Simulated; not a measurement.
# C3H9SSb at 2 levels of theory: results, times and hardware

C3H9SSb (SMILES CC(C)[S][SbH2]) has 14 atoms, and is taken here as neutral and with spin multiplicity 1. A run at the r²SCAN-D4/def2-SVP level (131 basis functions) needed 3.6 s, on 2 threads of an Arm Neoverse V1.

Neighbour distances include: Sb–S 2.41 Å, C–S 1.84 Å, C–C 1.52 Å, Sb–H 1.72 Å. Single points, run with an electronic-structure code. Hardware for each run: 2 threads of an Arm Neoverse V1.

| Method | Basis | Energy (hartree) | Wall time | Notes |
| --- | --- | --- | --- | --- |
| r²SCAN-D4 | def2-SVP (131 functions) | −757.95932 | 3.6 s | no search from other starts; core potential |
| HF | STO-3G (60 functions) | −6762.01885 | 0.63 s |  |

No ratio is drawn from the two times, since the runs differ in settings.

The r²SCAN-D4/def2-SVP run was launched with `dft run input.yaml --threads 2 --pin off --max-ram 4350MiB --events-out events.jsonl --progress --plain --runs-dir runs`.

Each time is the wall time of a single run on a host shared with other jobs, which makes it rough. The times of the program are those of a development build of December 2026. Unless noted, its times include a search for a lower state from other starts. Results belong to these settings; their convergence is not shown here.
